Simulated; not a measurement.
# The cost of calculations on CuN2H3

CuN2H3 has 6 atoms, and is taken here as neutral and with spin multiplicity 1. A run at the CCSD(T)/def2-TZVP level (125 basis functions) needed 1.8 min, on 1 thread of an AMD EPYC (Zen 3). Every run below took under five minutes.

Neighbour distances: Cu–N 1.74 Å, N–N 1.25 Å, Cu–H 1.51 Å, N–H 1.03 Å. Single points, computed with an electronic-structure code. Each one ran with 1 thread of an AMD EPYC (Zen 3).

| Method | Basis | Energy (hartree) | Wall time | Notes |
| --- | --- | --- | --- | --- |
| r²SCAN-D4 | def2-SVP (74 functions) | −1751.33532 | 5.7 s | no search from other starts |
| HF | STO-3G (31 functions) | −1729.44830 | 5.4 s |  |

No ratio is drawn from the two times, since the runs differ in settings. A busy host probably lengthened the run of HF/STO-3G.

Another geometry was used too. Neighbour distances: Cu–N 1.86 Å, N–N 1.22 Å, Cu–H 1.52 Å, N–H 1.04 Å. Single point, computed with an electronic-structure code. Settings: def2-TZVP (125 functions). CCSD(T) (7 frozen orbitals) took 1.8 min on 1 thread of an AMD EPYC (Zen 3). Result: energy −1750.58169 hartree, correlation energy −1.07008 hartree.

The CCSD(T)/def2-TZVP run was launched with `dft run input.yaml --threads 1 --pin off --max-ram 2610MiB --events-out events.jsonl --progress --plain --runs-dir runs`.

Each time is the wall time of a single run on a shared host, where other jobs can slow it. The times of the program are those of a development build of December 2026. Unless noted, its times include a search for a lower state from other starts. Results belong to these settings; their convergence is not shown here.
